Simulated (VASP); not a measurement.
# Timings for Mg4Si4P9: PBEsol and PBE0

The system is a supercell of composition Mg4Si4P9 with a charge of −1 per cell. A run at the PBE0 level (17 atoms, 2×2×2 shifted k mesh) needed 4.5 min in VASP, with 4 MPI ranks on an Intel Xeon Platinum 8259CL (Cascade Lake). Every run below took under five minutes.

Cell: 17 atoms, edges of 5.733, 5.733 and 10.082 Å, angles of 90°, 19.49 Å³ per atom. Single points with forces and stress, computed with VASP 6.6.1. Settings: plane waves to 520 eV with PAW (Mg, P, Si); a 2×2×2 shifted k mesh; no spin polarisation.
- PBEsol (also fields on a grid): 2.5 min with 1 MPI rank on an Intel Xeon (Emerald Rapids); largest force 78.606 eV/Å
- PBE0 (PRECFOCK = Fast): 4.5 min with 4 MPI ranks on an Intel Xeon Platinum 8259CL (Cascade Lake); largest force 79.227 eV/Å

No cost ratio is given, since the runs differ in hardware and settings. The forces show that the atoms are well away from equilibrium. The time of PBE0 includes a first step with PBE, which took 28 s.

Each step of the PBE0 run was launched with `mpirun -np 4 vasp_std > vasp.out`.

Times are wall-clock times, each measured once on a shared host, where other jobs can slow it. The results hold for the settings shown, and need not be converged.
